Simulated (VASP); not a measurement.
# The cost of calculations on CmOI

The system is a crystal of composition CmOI. A run at the r²SCAN level (6 atoms, 6×6×4 k mesh) took 2.1 h in VASP, with 1 MPI rank on an AMD EPYC (Zen 5).

Cell: 6 atoms, space group P4/nmm, edges of 3.968, 3.968 and 9.273 Å, angles of 90°, 24.34 Å³ per atom. Single point with forces, stress and populations, computed with VASP 6.6.1. Settings: plane waves to 600 eV with PAW (Cm, I, O); a 6×6×4 k mesh; spin-polarised. PBEsol took 22 min with 1 MPI rank on an Intel Xeon. Result: gap 2.26 eV, pressure 0.4 GPa, largest force 0.016 eV/Å, net moment 14.00 μB.

Another cell: 6 atoms, space group P4/nmm, edges of 4.025, 4.025 and 9.567 Å, angles of 90°, 25.83 Å³ per atom. Single point with forces, stress and populations, run with VASP 6.6.1. Settings: plane waves to 800 eV with PAW (Cm, I, O); a 6×6×4 k mesh; spin-polarised. r²SCAN took 2.1 h with 1 MPI rank on an AMD EPYC (Zen 5). Result: gap 3.49 eV, pressure −0.1 GPa, largest force 0.037 eV/Å, net moment 14.00 μB.

The time of r²SCAN includes a first step with PBE, which took 88 min.

Each step of the r²SCAN run was launched with `mpirun -np 1 vasp_std > vasp.out`.

Times are wall-clock times, each measured once on a shared host, where other jobs can slow it. Gaps are read on the k mesh, which can miss the band edges. Some runs may not have reached the lowest state. Results belong to these settings; their convergence is not shown here.
